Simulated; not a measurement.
# The cost of calculations on C2OS2

C2OS2 (SMILES O=C=C1SS1) has 5 atoms, and is taken here as neutral and with spin multiplicity 1. A run at the r²SCAN-D4/def2-SVP level (78 basis functions) needed 4.2 s, on 1 thread of an Intel Xeon at 2.5 GHz (Skylake/Cascade Lake). Every run below took under ten seconds.

Neighbour distances: S–S 2.06 Å, C–S 1.77 Å, C–O 1.16 Å, C–C 1.29 Å. Single points, computed with an electronic-structure code. Each one ran with 1 thread of an Intel Xeon at 2.5 GHz (Skylake/Cascade Lake).

| Method | Basis | Energy (hartree) | Wall time | Notes |
| --- | --- | --- | --- | --- |
| r²SCAN-D4 | def2-SVP (78 functions) | −947.23058 | 4.2 s | no search from other starts |
| HF | STO-3G (33 functions) | −934.87652 | 0.74 s |  |

No ratio is drawn from the two times, since the runs differ in settings.

The r²SCAN-D4/def2-SVP run was launched with `dft run input.yaml --threads 1 --pin off --max-ram 2610MiB --events-out events.jsonl --progress --plain --runs-dir runs`.

Times are wall-clock times, each measured once on a shared host, where other jobs can slow it. The times of the program are those of a development build of December 2026. Unless noted, its times include a search for a lower state from other starts. The results hold for the settings shown, and need not be converged.
